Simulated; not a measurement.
# How long does r²SCAN take for ZrH?

The system is a crystal of composition ZrH. A run at the r²SCAN level (2 atoms, 20×20×20 k mesh) needed 34 s, on 1 thread of an Arm Neoverse V1. Every run below took under a minute.

Cell: 2 atoms, space group Fm-3m, edges of 3.250 Å, angles of 60°, 12.13 Å³ per atom. Single points with forces, stress, bands on a path, DOS, Bader charges and populations, computed with an electronic-structure code. Settings: a 20×20×20 k mesh; no spin polarisation. Hardware for each run: 1 thread of an Arm Neoverse V1.

| Method | Basis | Gap (eV) | Pressure (GPa) | Wall time | Notes |
| --- | --- | --- | --- | --- | --- |
| LDA | PAW, 420 eV | none | −6.8 | 20 s | also fields on a grid |
| PBE | PAW, 420 eV | none | 0.0 | 18 s |  |
| r²SCAN | PAW, 500 eV | none | −0.5 | 34 s | also fields on a grid |

No ratio to PBE is drawn for r²SCAN, since the runs differ in settings.

The r²SCAN run was launched with `dft run input.yaml --threads 1 --pin off --max-ram 2560MiB --backend cpu --events-out ev --progress --plain --runs-dir out`.

Each time is the wall time of a single run on a shared host, where other jobs can slow it. The program was a development build of December 2026, and later builds may differ in speed. The results hold for the settings shown, and need not be converged.
